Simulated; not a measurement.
# The cost of calculations on Si7PH16

Si7PH16 has 24 atoms, and is taken here with a charge of +2 and with spin multiplicity 2. A run at the PBE0-D4/def2-TZVP level (392 basis functions) needed 2.6 min, on 4 threads of an AMD EPYC 7571. Every run below took under five minutes.

Neighbour distances: Si–P 2.31 Å, Si–Si 2.35 Å, P–H 1.42 Å, Si–H 1.49 to 1.50 Å. Single points, run with an electronic-structure code. Settings: def2-TZVP (392 functions); unrestricted; no search from other starts. Each run used 4 threads of an AMD EPYC 7571.

| Method | Energy (hartree) | Wall time | Notes |
| --- | --- | --- | --- |
| PBE-D4 | −2375.61651 | 81 s | started from an earlier run |
| BHLYP-D4 | −2376.83383 | 2.5 min | started from an earlier run |
| PBE0-D4 | −2375.84785 | 2.6 min |  |

No ratio to PBE-D4 is drawn for BHLYP-D4 or PBE0-D4, because of different settings or a start from an earlier run.

The PBE0-D4 run was launched with `dft run in.yaml --threads 4 --pin off --events-out ev --progress --plain --max-ram 6963MiB`.

Times are wall-clock times, each measured once on a host shared with other jobs, which makes it rough. The times of the program are those of a development build of December 2026. The results hold for the settings shown, and need not be converged.
